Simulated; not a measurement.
# PtPd2P2 at 2 levels of theory: results, times and hardware

The system is a crystal of composition PtPd2P2. A relaxation of cell and atoms at the r²SCAN+rVV10 level (5 atoms, 8×8×8 k mesh) finished in 3.3 min, on 2 threads of an Arm Neoverse V2.

Starting cell: 5 atoms, space group R-3m, edges of 8.851 Å, angles of 20.5°, 14.87 Å³ per atom. Relaxation of cell and atoms, computed with an electronic-structure code. Further output: fields on a grid. Settings: plane waves to 500 eV with PAW; an 8×8×8 k mesh; no spin polarisation. r²SCAN+rVV10 took 3.3 min on 2 threads of an Arm Neoverse V2. Result: relaxed volume 15.51 Å³/atom, no gap.

Starting cell: 10 atoms, space group P1, edges of 17.731, 8.879 and 8.809 Å, angles of 20.7°, 20.4° and 20.4°, 14.90 Å³ per atom. Relaxation of cell and atoms, run with an electronic-structure code. Settings: plane waves to 420 eV with PAW; a 4×6×6 k mesh; no spin polarisation. PBEsol took 14 min on 2 threads of an Arm Neoverse V2. Result: relaxed volume 15.31 Å³/atom, no gap.

The r²SCAN+rVV10 run was launched with `dft run input.yaml --threads 2 --pin off --max-ram 2211MiB --backend cpu --events-out ev --progress --plain --runs-dir out`.

Times are wall-clock times, each measured once on a shared host, where other jobs can slow it. The program was a development build of December 2026, and later builds may differ in speed. Results belong to these settings; their convergence is not shown here.
